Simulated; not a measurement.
# Timings for SiSeClF: r²SCAN, CCSD(T) and more

SiSeClF (SMILES F[Si]#[Se]Cl) has 4 atoms, and is taken here as neutral and with spin multiplicity 1. A run at the CCSD(T)/def2-TZVPP level (163 basis functions) finished in 14 s, on 2 threads of an Intel Xeon 6975P-C (Granite Rapids).

Neighbour distances: Se–Cl 2.18 Å, Si–Se 2.31 Å, Si–F 1.63 Å. Single points, computed with an electronic-structure code. Each one ran with 2 threads of an Intel Xeon 6975P-C (Granite Rapids).

| Method | Basis | Energy (hartree) | Correlation energy (hartree) | HOMO–LUMO gap (eV) | Dipole (D) | Wall time | Notes |
| --- | --- | --- | --- | --- | --- | --- | --- |
| PBE0 | def2-TZVPD (186 functions) | −3250.56706 | – | 4.52 | 1.76 | 3.3 s | also forces |
| CCSD(T) | def2-TZVPP (163 functions) | −3248.69622 | −0.86047 | – | – | 14 s | 20 frozen orbitals |

No cost ratio is given, since the runs differ in settings.

Another geometry was used too. Neighbour distances: Se–Cl 2.15 Å, Si–Se 2.32 Å, Si–F 1.62 Å. Single point, run with an electronic-structure code. Settings: def2-SVP (82 functions); no search from other starts. r²SCAN-D4 took 0.66 s on 2 threads of an Intel Xeon 6975P-C (Granite Rapids). Result: energy −3250.42572 hartree, HOMO–LUMO gap 3.18 eV.

The CCSD(T)/def2-TZVPP run was launched with `dft run input.yaml --threads 2 --pin off --max-ram 4350MiB --events-out events.jsonl --progress --plain --runs-dir runs`.

Each time is the wall time of a single run on a shared host, where other jobs can slow it. The program was a development build of December 2026, and later builds may differ in speed. Unless noted, its times include a search for a lower state from other starts. Results belong to these settings; their convergence is not shown here.
